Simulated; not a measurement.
# C3H6I2: results and run times by method

C3H6I2 (SMILES ICCCI) has 11 atoms, and is taken here as neutral and with spin multiplicity 1. A run at the CCSD(T)/def2-SVP level (124 basis functions) needed 35 s, on 2 threads of an Arm Neoverse V2. Every run below took under a minute.

Neighbour distances: C–I 2.18 Å, C–C 1.51 Å, C–H 1.10 to 1.11 Å. Single points, computed with an electronic-structure code. Settings: core potential. Each run used 2 threads of an Arm Neoverse V2.

| Method | Basis | Energy (hartree) | Correlation energy (hartree) | Wall time | Notes |
| --- | --- | --- | --- | --- | --- |
| MP2 | def2-TZVPP (277 functions) | −711.98513 | −1.52408 | 9.9 s | 11 frozen orbitals |
| CCSD(T) | def2-SVP (124 functions) | −711.05554 | −0.74415 | 35 s | 11 frozen orbitals |

No cost ratio is given, since the runs differ in settings.

Another geometry was used too. Neighbour distances: C–I 2.17 Å, C–C 1.52 Å, C–H 1.09 Å. Single point, computed with an electronic-structure code. Settings: def2-SVP (124 functions); no search from other starts; core potential. r²SCAN-D4 took 2.4 s on 2 threads of an Arm Neoverse V2. Result: energy −713.40386 hartree.

The CCSD(T)/def2-SVP run was launched with `dft run input.yaml --threads 2 --pin off --max-ram 4350MiB --events-out events.jsonl --progress --plain --runs-dir runs`.

Each time is the wall time of a single run on a shared host, where other jobs can slow it. The program was a development build of December 2026, and later builds may differ in speed. Unless noted, its times include a search for a lower state from other starts. The results hold for the settings shown, and need not be converged.
